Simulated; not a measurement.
# Timings for C2H6AsNSi: BLYP, CCSD(T) and more

C2H6AsNSi (SMILES C#CN[AsH][SiH3]) has 11 atoms, and is taken here as neutral and with spin multiplicity 1. A run at the CCSD(T)/def2-TZVPP level (267 basis functions) took 5.9 min, on 4 threads of an AMD EPYC 7R43 (Zen 3). Every run below took under ten minutes.

Neighbour distances include: Si–As 2.38 Å, As–N 1.88 Å, C–N 1.34 Å, C–C 1.20 Å. Single points, computed with an electronic-structure code. Hardware for each run: 4 threads of an AMD EPYC 7R43 (Zen 3).

| Method | Basis | Energy (hartree) | Correlation energy (hartree) | HOMO–LUMO gap (eV) | Dipole (D) | Wall time | Notes |
| --- | --- | --- | --- | --- | --- | --- | --- |
| BLYP-D4 | def2-TZVPP (267 functions) | −2659.93570 | – | 3.44 | – | 3.1 s |  |
| revPBE-D4 | def2-TZVPP (267 functions) | −2659.67130 | – | 3.50 | – | 3.2 s |  |
| B97M-V | def2-TZVPP (267 functions) | −2659.42316 | – | 3.89 | – | 11 s |  |
| r²SCAN-D4 | def2-TZVPP (267 functions) | −2659.80404 | – | 3.85 | 1.94 | 6.0 s | also forces |
| HSE06-D4 | def2-TZVPP (267 functions) | −2659.35657 | – | 4.72 | – | 7.0 s |  |
| PBE0-D4 | def2-TZVPP (267 functions) | −2659.36938 | – | 5.49 | – | 6.0 s |  |
| ωB97X-V | def2-TZVPP (267 functions) | −2659.62259 | – | 9.83 | – | 11 s |  |
| B2PLYP | def2-TZVPP (267 functions) | −2659.31162 | – | – | – | 11 s | 17 frozen orbitals |
| MP2 | def2-QZVPP (510 functions) | −2658.08281 | −1.23019 | – | – | 48 s | 17 frozen orbitals |
| RPA@PBE | def2-TZVPP (267 functions) | −2658.19780 | −1.47619 | – | – | 8.5 s | 17 frozen orbitals |
| CCSD(T) | def2-TZVPP (267 functions) | −2657.77644 | −0.98374 | – | – | 5.9 min | 17 frozen orbitals |

At the same numerical settings on the same kind of machine, B2PLYP/def2-TZVPP took about 3.4 times as long as BLYP-D4/def2-TZVPP, RPA@PBE/def2-TZVPP about 2.7 times and CCSD(T)/def2-TZVPP about 110 times. No ratio to BLYP-D4/def2-TZVPP is drawn for r²SCAN-D4/def2-TZVPP or MP2/def2-QZVPP, since the runs differ in settings.

Another geometry was used too. Neighbour distances include: Si–As 2.45 Å, As–N 1.87 Å, C–N 1.34 Å, C–C 1.25 Å. The geometry need not be a minimum. Single point, computed with an electronic-structure code. Settings: STO-3G (48 functions); density fitting. CCSDT (17 frozen orbitals) took 19 s on 4 threads of an AMD EPYC 7R43 (Zen 3). Result: energy −2627.13615 hartree, correlation energy −0.33533 hartree.

The CCSD(T)/def2-TZVPP run was launched with `dft run in.yaml --threads 4 --pin off --events-out ev --progress --plain --max-ram 10444MiB`.

Each time is the wall time of a single run on a host shared with other jobs, which makes it rough. The times of the program are those of a development build of December 2026. Unless noted, its times include a search for a lower state from other starts. The results hold for the settings shown, and need not be converged.
